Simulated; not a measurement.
# CH2NO2: results and run times by method

CH2NO2 (SMILES N=C([O])O) has 6 atoms, and is taken here as neutral and with spin multiplicity 2. A geometry optimisation at the r²SCAN0-D4/def2-TZVP level (136 basis functions) needed 2.8 min, on 1 thread of an Intel Xeon Platinum 8488C (Sapphire Rapids). Every run below took under five minutes.

Neighbour distances at the start: C–O 1.24 to 1.34 Å, C–N 1.36 Å, O–H 0.98 Å, N–H 1.03 Å. Geometry optimisations, run with an electronic-structure code. Settings: unrestricted. Each one ran with 1 thread of an Intel Xeon Platinum 8488C (Sapphire Rapids).

| Method | Basis | Energy (hartree) | Dipole (D) | Wall time |
| --- | --- | --- | --- | --- |
| PBE-D4 | def2-SVP (66 functions) | −244.01944 | 2.64 | 20 s |
| r²SCAN0-D4 | def2-SVP (66 functions) | −244.11106 | 3.01 | 59 s |
| r²SCAN0-D4 | def2-TZVP (136 functions) | −244.40316 | 3.12 | 2.8 min |

No ratio to PBE-D4/def2-SVP is drawn for r²SCAN0-D4/def2-SVP or r²SCAN0-D4/def2-TZVP, because of different settings or possibly different numbers of steps. A busy host probably lengthened the runs of PBE-D4/def2-SVP, r²SCAN0-D4/def2-SVP and r²SCAN0-D4/def2-TZVP.

The r²SCAN0-D4/def2-TZVP run was launched with `dft run input.yaml --threads 1 --pin off --max-ram 2560MiB --backend cpu --events-out ev --progress --plain --runs-dir out`.

Times are wall-clock times, each measured once on a shared host, where other jobs can slow it. The times of the program are those of a development build of December 2026. Unless noted, its times include a search for a lower state from other starts. The results hold for the settings shown, and need not be converged.
